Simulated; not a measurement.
# How long does CCSD(T) take for C4H2ClNO?

C4H2ClNO (SMILES N#CCC(Cl)=C=O) has 9 atoms, and is taken here as neutral and with spin multiplicity 1. A run at the CCSD(T)/def2-SVP level (112 basis functions) took 13 s, on 2 threads of an Intel Xeon at 2.7 GHz. Every run below took under a minute.

Neighbour distances include: C–Cl 1.73 Å, C–O 1.16 Å, C–N 1.16 Å, C–C 1.32 to 1.50 Å. Single points, run with an electronic-structure code. Each one ran with 2 threads of an Intel Xeon at 2.7 GHz.

| Method | Basis | Energy (hartree) | Correlation energy (hartree) | Wall time | Notes |
| --- | --- | --- | --- | --- | --- |
| MP2 | def2-TZVPP (256 functions) | −742.72431 | −1.21466 | 11 s | 11 frozen orbitals |
| CCSD(T) | def2-SVP (112 functions) | −742.06687 | −1.04671 | 13 s | 11 frozen orbitals |

No cost ratio is given, since the runs differ in settings.

Another geometry was used too. Neighbour distances include: C–Cl 1.76 Å, C–O 1.16 Å, C–N 1.14 Å, C–C 1.30 to 1.51 Å. Single point, computed with an electronic-structure code. Settings: def2-SVP (112 functions); no search from other starts. r²SCAN-D4 took 1.7 s on 2 threads of an Intel Xeon at 2.7 GHz. Result: energy −743.18979 hartree.

The CCSD(T)/def2-SVP run was launched with `dft run input.yaml --threads 2 --pin off --max-ram 4350MiB --events-out events.jsonl --progress --plain --runs-dir runs`.

Times are wall-clock times, each measured once on a shared host, where other jobs can slow it. The program was a development build of December 2026, and later builds may differ in speed. Unless noted, its times include a search for a lower state from other starts. Results belong to these settings; their convergence is not shown here.
